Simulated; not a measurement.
# TiPdSe4 at 2 levels of theory: results, times and hardware

The system is a crystal of composition TiPdSe4. A run at the r²SCAN level (6 atoms, 12×12×4 k mesh) finished in 67 s, on 1 thread of an Arm Neoverse V1. Every run below took under five minutes.

Cell: 6 atoms, space group P-3m1, edges of 3.641, 3.641 and 13.112 Å, angles of 90°, 90° and 120°, 25.08 Å³ per atom. Single points with forces and stress, run with an electronic-structure code. Settings: a 12×12×4 k mesh; no spin polarisation. Each run used 1 thread of an Arm Neoverse V1.
- PBE (plane waves to 420 eV with PAW; also bands on a path, DOS, Bader charges, populations and fields on a grid): 2.9 min; no gap, pressure 0.0 GPa, largest force 0.001 eV/Å
- r²SCAN (plane waves to 500 eV with PAW): 67 s; no gap, pressure −1.3 GPa, largest force 0.177 eV/Å

No ratio is drawn from the two times, since the runs differ in settings.

The r²SCAN run was launched with `dft run input.yaml --threads 1 --pin off --max-ram 2560MiB --backend cpu --events-out ev --progress --plain --runs-dir out`.

Times are wall-clock times, each measured once on a host shared with other jobs, which makes it rough. The times of the program are those of a development build of December 2026. Results belong to these settings; their convergence is not shown here.
